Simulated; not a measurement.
# The cost of calculations on Si2OBrF

Si2OBrF (SMILES O=[Si](Br)[Si]F) has 5 atoms, and is taken here as neutral and with spin multiplicity 1. A run at the r²SCAN-D4/def2-SVP level (96 basis functions) took 6.3 s, on 1 thread of an AMD EPYC (Zen 3). Every run below took under ten seconds.

Neighbour distances: Si–Br 2.27 Å, Si–Si 2.28 Å, Si–F 1.63 Å, Si–O 1.51 Å. Single points, run with an electronic-structure code. Each run used 1 thread of an AMD EPYC (Zen 3).
- r²SCAN-D4 (def2-SVP, 96 functions; no search from other starts): 6.3 s; energy −3327.48261 hartree, HOMO–LUMO gap 2.02 eV
- HF (STO-3G, 46 functions): 1.1 s; energy −3287.71245 hartree

No cost ratio is given, since the runs differ in settings.

The r²SCAN-D4/def2-SVP run was launched with `dft run input.yaml --threads 1 --pin off --max-ram 2610MiB --events-out events.jsonl --progress --plain --runs-dir runs`.

Times are wall-clock times, each measured once on a shared host, where other jobs can slow it. The program was a development build of December 2026, and later builds may differ in speed. Unless noted, its times include a search for a lower state from other starts. The results hold for the settings shown, and need not be converged.
